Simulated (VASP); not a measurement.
What PBE and r²SCAN cost for Be2WN3

The system is a crystal of composition Be2WN3. A run at the r²SCAN level (6 atoms, 8×10×8 k mesh) took 15 min in VASP, with 1 MPI rank on an AMD EPYC (Zen 5).

Cell: 6 atoms, space group P2/m, edges of 4.377, 2.904 and 4.615 Å, angles of 90°, 115.6° and 90°, 8.81 Å³ per atom. Single points with forces and stress, computed with VASP 6.6.1. Settings: an 8×10×8 k mesh; no spin polarisation.

Method  Basis                      Gap (eV)  Pressure (GPa)  Largest force (eV/Å)  Wall time  Hardware                      Notes
PBE     PAW (Be, N, W_sv), 600 eV  none      0.7             0.082                 2.5 min    1 MPI rank, Intel Xeon        also fields on a grid
r²SCAN  PAW (Be, N, W_sv), 660 eV  none      −2.5            0.203                 15 min     1 MPI rank, AMD EPYC (Zen 5)

No ratio is drawn from the two times, since the runs differ in hardware and settings. The time of r²SCAN includes a first step with PBE, which took 3.6 min.

Each step of the r²SCAN run was launched with:
    mpirun -np 1 vasp_std > vasp.out

Times are wall-clock times, each measured once on a host shared with other jobs, which makes it rough. Results belong to these settings; their convergence is not shown here.
